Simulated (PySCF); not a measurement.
# C4H7FNO2 at 3 levels of theory: results, times and hardware

C4H7FNO2 has 15 atoms, and is taken here with a charge of −1 and with spin multiplicity 1. A run at the ωB97X-D3(BJ)/ma-def2-SVP level (179 basis functions) took 7.5 s in PySCF, on 1 thread of an AMD EPYC 9R14 (Zen 4). Every run below took under a minute.

Neighbour distances include: C–F 1.63 Å, C–O 1.22 to 1.25 Å, C–N 1.44 Å, C–C 1.50 to 1.56 Å. Single points, run with PySCF 2.14.0 (with in-house routines). Settings: density fitting. Each run used 1 thread of an AMD EPYC 9R14 (Zen 4).

| Method | Basis | Energy (hartree) | HOMO–LUMO gap (eV) | Wall time |
| --- | --- | --- | --- | --- |
| r²SCAN-D3(BJ) | pcseg-1 (147 functions) | −461.41123 | 3.41 | 17 s |
| LC-ωPBE | 6-31+G* (158 functions) | −461.47712 | 9.62 | 16 s |
| ωB97X-D3(BJ) | ma-def2-SVP (179 functions) | −461.55501 | 9.27 | 7.5 s |

No ratio to r²SCAN-D3(BJ)/pcseg-1 is drawn for LC-ωPBE/6-31+G* or ωB97X-D3(BJ)/ma-def2-SVP, since the runs differ in settings.

Each time is the wall time of a single run on a shared host, where other jobs can slow it. The results hold for the settings shown, and need not be converged.
